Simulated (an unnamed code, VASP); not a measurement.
NaAlS2 at 7 levels of theory: results, times and hardware

The system is a crystal of composition NaAlS2. A run at the G₀W₀@PBE level (4 atoms, 4×4×2 k mesh) finished in 19 min in the unnamed code, on 2 threads of an Arm Neoverse N1.

Cell: 4 atoms, space group P-4m2, edges of 3.727, 3.727 and 6.555 Å, angles of 90°, 22.76 Å³ per atom. Single points, computed with the unnamed code. Settings: no spin polarisation.

Method    Basis        k mesh  Gap (eV)  Pressure (GPa)  Largest force (eV/Å)  Wall time  Hardware                    Notes
PBE       PAW, 420 eV  6×6×4   2.46      1.3             0.123                 2.9 s      4 threads, Arm Neoverse N1  also forces, stress and fields on a grid
r²SCAN    PAW, 500 eV  8×8×4   3.01      0.0             0.000                 18 s       2 threads, Arm Neoverse N1  also forces, stress and bands on a path
HF        PAW, 420 eV  6×6×4   9.95      2.1             0.052                 3.7 min    2 threads, Arm Neoverse N1  also forces, stress and bands on a path
HSE06     PAW, 420 eV  6×6×4   3.54      0.1             0.027                 3.1 min    2 threads, Arm Neoverse N1  also forces, stress and bands on a path
PBE0      PAW, 420 eV  6×6×4   4.25      0.0             0.034                 3.1 min    2 threads, Arm Neoverse N1  also forces, stress and bands on a path
G₀W₀@PBE  PAW, 420 eV  4×4×2   4.16      –               –                     19 min     2 threads, Arm Neoverse N1  674 empty bands; screening to 220 eV; contour deformation

On like hardware and at like settings, PBE0 took about 0.83 times as long as HF. A ratio under one can come from fewer iterations or a quieter host. No ratio to HF is drawn for G₀W₀@PBE, since the runs differ in settings. From PBE to HSE06 the gap goes from 2.46 to 3.54 eV. The 4.16 eV of G₀W₀@PBE is a quasiparticle gap; its starting point has 2.46 eV.

The starting cell is the same as above. Relaxation of cell and atoms, run with VASP 6.6.1. Settings: plane waves to 500 eV with PAW (Al, Na_pv, S); a 4×4×2 k mesh; no spin polarisation. HSE06 result: relaxed volume 22.82 Å³/atom, gap 3.54 eV.

Starting cell: 4 atoms, space group P-4m2, edges of 3.754, 3.754 and 6.603 Å, angles of 90°, 23.27 Å³ per atom. Relaxations of cell and atoms, computed with the unnamed code. Settings: a 6×6×4 k mesh; no spin polarisation. Each one ran with 2 threads of an Arm Neoverse N1.

Method  Basis        Relaxed volume (Å³/atom)  Gap (eV)  Wall time
PBEsol  PAW, 420 eV  22.63                     2.34      17 s
r²SCAN  PAW, 500 eV  22.76                     3.01      43 s

No ratio is drawn from the two times, since the runs differ in settings.

The G₀W₀@PBE run was launched with:
    dft run input.yaml --threads 2 --pin off --max-ram 2211MiB --backend cpu --events-out ev --progress --plain --runs-dir out

Each time is the wall time of a single run on a host shared with other jobs, which makes it rough. The times of the unnamed code are those of a development build of December 2026. Gaps are read on the k mesh, which can miss the band edges. Results belong to these settings; their convergence is not shown here.
